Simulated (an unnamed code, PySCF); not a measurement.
# The cost of calculations on C3H5FS

C3H5FS (SMILES CC1(F)CS1) has 10 atoms, and is taken here as neutral and with spin multiplicity 1. A run at the CCSD(T)/def2-SVP level (99 basis functions) finished in 8.1 s in the unnamed code, on 2 threads of an Intel Xeon at 2.7 GHz.

Neighbour distances: C–S 1.82 to 1.83 Å, C–F 1.37 Å, C–C 1.47 to 1.50 Å, C–H 1.10 Å. Single points, run with the unnamed code. Each run used 2 threads of an Intel Xeon at 2.7 GHz.

| Method | Basis | Energy (hartree) | Correlation energy (hartree) | Wall time | Notes |
| --- | --- | --- | --- | --- | --- |
| MP2 | def2-TZVPP (236 functions) | −614.48360 | −0.92966 | 6.6 s | 9 frozen orbitals |
| CCSD(T) | def2-SVP (99 functions) | −613.95828 | −0.79859 | 8.1 s | 9 frozen orbitals |

No ratio is drawn from the two times, since the runs differ in settings.

Another geometry was used too. Neighbour distances: C–S 1.81 Å, C–F 1.36 Å, C–C 1.48 to 1.50 Å, C–H 1.08 to 1.09 Å. TDDFT calculation with polarisability, computed with PySCF 2.14.0 (with in-house routines). Settings: def2-SVPD (150 functions); density fitting; PBE0 (6 singlets and 2 triplets). Result: lowest singlet excitation 4.97 eV, HOMO–LUMO gap 6.75 eV.

Neighbour distances: C–S 1.81 Å, C–F 1.36 Å, C–C 1.48 to 1.50 Å, C–H 1.08 to 1.09 Å. Single point, computed with the unnamed code. Settings: def2-SVP (99 functions); no search from other starts. r²SCAN-D4 took 1.6 s on 2 threads of an Intel Xeon at 2.7 GHz. Result: energy −614.91088 hartree.

The CCSD(T)/def2-SVP run was launched with `dft run input.yaml --threads 2 --pin off --max-ram 4350MiB --events-out events.jsonl --progress --plain --runs-dir runs`.

Each time is the wall time of a single run on a host shared with other jobs, which makes it rough. The times of the unnamed code are those of a development build of December 2026. Unless noted, its times include a search for a lower state from other starts. The results hold for the settings shown, and need not be converged.
